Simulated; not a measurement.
# How long does CCSD(T) take for C2H3BF2O2?

C2H3BF2O2 (SMILES O=CCOB(F)F) has 10 atoms, and is taken here as neutral and with spin multiplicity 1. A run at the CCSD(T)/def2-SVP level (113 basis functions) needed 32 s, on 2 threads of an Intel Xeon at 2.7 GHz. Every run below took under a minute.

Neighbour distances include: C–O 1.20 to 1.39 Å, B–F 1.32 to 1.33 Å, B–O 1.35 Å, C–C 1.51 Å. Single points, run with an electronic-structure code. Hardware for each run: 2 threads of an Intel Xeon at 2.7 GHz.
- MP2 (def2-TZVPP, 259 functions; 7 frozen orbitals): 13 s; energy −452.49920 hartree, correlation energy −1.36467 hartree
- CCSD(T) (def2-SVP, 113 functions; 7 frozen orbitals): 32 s; energy −451.71122 hartree, correlation energy −1.12514 hartree

No ratio is drawn from the two times, since the runs differ in settings.

Another geometry was used too. Neighbour distances include: C–O 1.19 to 1.41 Å, B–F 1.32 to 1.33 Å, B–O 1.33 Å, C–C 1.52 Å. Single point, computed with an electronic-structure code. Settings: def2-SVP (113 functions); no search from other starts. r²SCAN-D4 took 2.1 s on 2 threads of an Intel Xeon at 2.7 GHz. Result: energy −452.59251 hartree.

The CCSD(T)/def2-SVP run was launched with `dft run input.yaml --threads 2 --pin off --max-ram 4350MiB --events-out events.jsonl --progress --plain --runs-dir runs`.

Each time is the wall time of a single run on a host shared with other jobs, which makes it rough. The times of the program are those of a development build of December 2026. Unless noted, its times include a search for a lower state from other starts. Results belong to these settings; their convergence is not shown here.
